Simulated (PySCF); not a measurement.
# C5H7S: results and run times by method

C5H7S (SMILES CC#CCC[S-]) has 13 atoms, and is taken here with a charge of −1 and with spin multiplicity 1. An NMR calculation at the PBE0/pcSseg-1 level (144 basis functions) finished in 19 s in PySCF, on 1 thread of an Arm Neoverse V1. Every run below took under a minute.

Neighbour distances: C–S 1.89 Å, C–C 1.18 to 1.54 Å, C–H 1.03 to 1.32 Å. TDDFT calculation with polarisability, computed with PySCF 2.14.0 (with in-house routines). Settings: def2-SVPD (183 functions); density fitting. CAM-B3LYP (5 singlets and 2 triplets) took 27 s on 1 thread of an Arm Neoverse V1. Result: lowest singlet excitation 3.56 eV, HOMO–LUMO gap 5.06 eV.

The geometry is the same as above. NMR calculation with field gradients and a triplet excitation, run with PySCF 2.14.0 (with in-house routines). Settings: pcSseg-1 (144 functions); density fitting. PBE0 took 19 s on 1 thread of an Arm Neoverse V1. Result: mean C shielding 134.5 ppm, mean H shielding 28.16 ppm, HOMO–LUMO gap 3.50 eV.

Times are wall-clock times, each measured once on a shared host, where other jobs can slow it. Results belong to these settings; their convergence is not shown here.
